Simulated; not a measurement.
# What PBE and CCSD(T) cost for C2H7O

C2H7O has 10 atoms, and is taken here as neutral and with spin multiplicity 2. A run at the CCSD(T)/def2-TZVPP level (191 basis functions) took 1.8 min, on 4 threads of an Arm Neoverse V1.

Neighbour distances: C–O 1.41 Å, O–H 0.96 Å, C–H 1.08 to 1.10 Å. No bond of normal length joins CH4O and CH3, which come within 2.50 Å. Single points, computed with an electronic-structure code. Settings: unrestricted. Each run used 4 threads of an Arm Neoverse V1.

| Method | Basis | Energy (hartree) | Correlation energy (hartree) | Wall time | Notes |
| --- | --- | --- | --- | --- | --- |
| BLYP-D4 | def2-TZVPP (191 functions) | −155.57120 | – | 1.5 s |  |
| PBE-D4 | def2-TZVPP (191 functions) | −155.42634 | – | 1.5 s |  |
| B97M-V | def2-TZVPP (191 functions) | −155.60000 | – | 6.0 s |  |
| r²SCAN-D4 | def2-TZVPP (191 functions) | −155.53777 | – | 2.8 s |  |
| HF | STO-3G (22 functions) | −152.62403 | – | 0.10 s |  |
| B3LYP-D4 | def2-TZVPP (191 functions) | −155.64449 | – | 1.9 s |  |
| PBE0-D4 | def2-TZVPP (191 functions) | −155.44436 | – | 1.9 s |  |
| ωB97M-V | def2-TZVPP (191 functions) | −155.53936 | – | 5.5 s |  |
| PBE-QIDH | def2-TZVPP (191 functions) | −155.42090 | – | 3.0 s | 3 frozen orbitals |
| MP2 | def2-QZVPP (381 functions) | −155.31028 | −0.62881 | 12 s | 3 frozen orbitals |
| RPA@PBE | def2-TZVPP (191 functions) | −155.63989 | −0.99449 | 3.0 s | 3 frozen orbitals |
| CCSD(T) | def2-TZVPP (191 functions) | −155.31947 | −0.64579 | 1.8 min | 3 frozen orbitals |

No ratio to PBE-D4/def2-TZVPP is drawn for the higher levels, because of different settings or searches for a lower state.

The CCSD(T)/def2-TZVPP run was launched with `dft run in.yaml --threads 4 --pin off --events-out ev --progress --plain --max-ram 9574MiB`.

Times are wall-clock times, each measured once on a shared host, where other jobs can slow it. The times of the program are those of a development build of December 2026. Unless noted, its times include a search for a lower state from other starts. Results belong to these settings; their convergence is not shown here.
